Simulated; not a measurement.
# The cost of calculations on VAl47N48

The system is a supercell of composition VAl47N48. A run at the HSE06 level (96 atoms, 1×1×1 shifted k mesh) took 19 s, on one NVIDIA GB200 GPU and 8 threads of an Arm Neoverse V2. Every run below took under a minute.

Cell: 96 atoms, edges of 10.843, 10.843 and 10.036 Å, angles of 90°, 90° and 120°, 10.65 Å³ per atom. Single points with forces, run with an electronic-structure code. Settings: spin-polarised; total moment held. Each run used one NVIDIA H100 GPU and 4 threads of an AMD EPYC 7R13 (Zen 3).
- PBE (plane waves to 420 eV with PAW; 2×2×2 shifted mesh; started from an earlier run; also populations, field gradients and analysis of states): 19 s; gap 1.18 eV, largest force 0.012 eV/Å, net moment 2.00 μB
- r²SCAN (plane waves to 500 eV with PAW; 1×1×1 shifted mesh): 8.8 s; gap 1.93 eV, largest force 0.168 eV/Å, net moment 2.00 μB

No cost ratio is given, since the runs differ in settings.

Another structure of this composition: 96 atoms, edges of 9.341, 10.787 and 9.967 Å, angles of 90°, 10.46 Å³ per atom. Single point with forces, populations and analysis of states, computed with an electronic-structure code. Settings: plane waves to 420 eV with PAW; a 1×1×1 shifted k mesh; no spin polarisation; symmetry off. HSE06 took 19 s on one NVIDIA GB200 GPU and 8 threads of an Arm Neoverse V2. Result: gap 2.62 eV, largest force 0.378 eV/Å.

The HSE06 run was launched with `dft run in.yaml --threads 8 --pin off --max-ram 118750MiB --runs-dir r --events-out ev --progress --plain --backend cuda --devices 0, --max-vram 170GiB`.

Times are wall-clock times, each measured once on a shared host, where other jobs can slow it. Other jobs may have used the GPU too. The times of the program are those of a development build of December 2026. With spin, its times can include a search for a lower state. Gaps lie between the cell's highest filled and lowest empty level on the k mesh. Results belong to these settings; their convergence is not shown here.
